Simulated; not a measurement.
# ZnSiHOClF: results and run times by method

ZnSiHOClF (SMILES F[SiH+][O][Zn][Cl]) has 6 atoms, and is taken here with a charge of +1 and with spin multiplicity 1. A run at the CCSD(T)/def2-SVP level (100 basis functions) took 13 s, on 1 thread of an Intel Xeon 6975P-C (Granite Rapids). Every run below took under a minute.

Neighbour distances include: Zn–Cl 2.06 Å, Zn–O 1.84 Å, Si–F 1.57 Å, Si–O 1.55 Å. Single points, run with an electronic-structure code. Hardware for each run: 1 thread of an Intel Xeon 6975P-C (Granite Rapids).

| Method | Basis | Energy (hartree) | Correlation energy (hartree) | HOMO–LUMO gap (eV) | Wall time | Notes |
| --- | --- | --- | --- | --- | --- | --- |
| PBE0 | def2-TZVPD (229 functions) | −2704.04553 | – | 5.37 | 16 s | also forces |
| MP2 | def2-TZVPP (224 functions) | −2702.73102 | −1.58034 | – | 9.3 s | 17 frozen orbitals |
| CCSD(T) | def2-SVP (100 functions) | −2701.36058 | −0.95261 | – | 13 s | 17 frozen orbitals |

No ratio to PBE0/def2-TZVPD is drawn for MP2/def2-TZVPP or CCSD(T)/def2-SVP, since the runs differ in settings.

Another geometry was used too. Neighbour distances include: Zn–Cl 2.02 Å, Zn–O 1.94 Å, Si–F 1.57 Å, Si–O 1.53 Å. Single point, computed with an electronic-structure code. Settings: def2-SVP (100 functions); no search from other starts. r²SCAN-D4 took 1.8 s on 1 thread of an Intel Xeon 6975P-C (Granite Rapids). Result: energy −2703.83604 hartree, HOMO–LUMO gap 3.77 eV.

The CCSD(T)/def2-SVP run was launched with `dft run input.yaml --threads 1 --pin off --max-ram 2610MiB --events-out events.jsonl --progress --plain --runs-dir runs`.

Times are wall-clock times, each measured once on a host shared with other jobs, which makes it rough. The program was a development build of December 2026, and later builds may differ in speed. Unless noted, its times include a search for a lower state from other starts. Results belong to these settings; their convergence is not shown here.
